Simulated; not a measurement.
# How long does HSE06 take for HgTl2SiSe4?

The system is a crystal of composition HgTl2SiSe4. A run at the HSE06 level (8 atoms, 4×4×4 k mesh) took 3.7 min, on 4 threads of an Arm Neoverse V2. Every run below took under five minutes.

Cell: 8 atoms, space group I-42m, edges of 6.567 Å, angles of 105.3°, 105.3° and 118.2°, 26.77 Å³ per atom. Single points with forces, stress and bands on a path, computed with an electronic-structure code. Settings: no spin polarisation. Hardware for each run: 4 threads of an Arm Neoverse V2.
- PBE (plane waves to 420 eV with PAW; 6×6×6 mesh): 20 s; gap 0.80 eV, pressure 2.3 GPa, largest force 0.175 eV/Å
- r²SCAN (plane waves to 500 eV with PAW; 6×6×6 mesh): 23 s; gap 1.14 eV, pressure 1.0 GPa, largest force 0.048 eV/Å
- HSE06 (plane waves to 420 eV with PAW; 4×4×4 mesh; also fields on a grid): 3.7 min; gap 1.32 eV, pressure 0.9 GPa, largest force 0.161 eV/Å
- PBE0 (plane waves to 420 eV with PAW; 4×4×4 mesh): 3.6 min; gap 1.94 eV, pressure 0.9 GPa, largest force 0.170 eV/Å

No ratio to PBE is drawn for r²SCAN, HSE06 or PBE0, since the runs differ in settings.

Starting cell: 8 atoms, space group I-42m, edges of 6.556 Å, angles of 105.3°, 105.3° and 118.1°, 26.64 Å³ per atom. Relaxation of cell and atoms, computed with an electronic-structure code. Settings: plane waves to 500 eV with PAW; a 4×4×4 k mesh; no spin polarisation. r²SCAN+rVV10 took 46 s on 4 threads of an Arm Neoverse V2. Result: relaxed volume 26.77 Å³/atom, gap 1.11 eV.

The HSE06 run was launched with `dft run input.yaml --threads 4 --pin off --max-ram 5529MiB --backend cpu --events-out ev --progress --plain --runs-dir out`.

Times are wall-clock times, each measured once on a host shared with other jobs, which makes it rough. The program was a development build of December 2026, and later builds may differ in speed. Gaps are read on the k mesh, which can miss the band edges. Results belong to these settings; their convergence is not shown here.
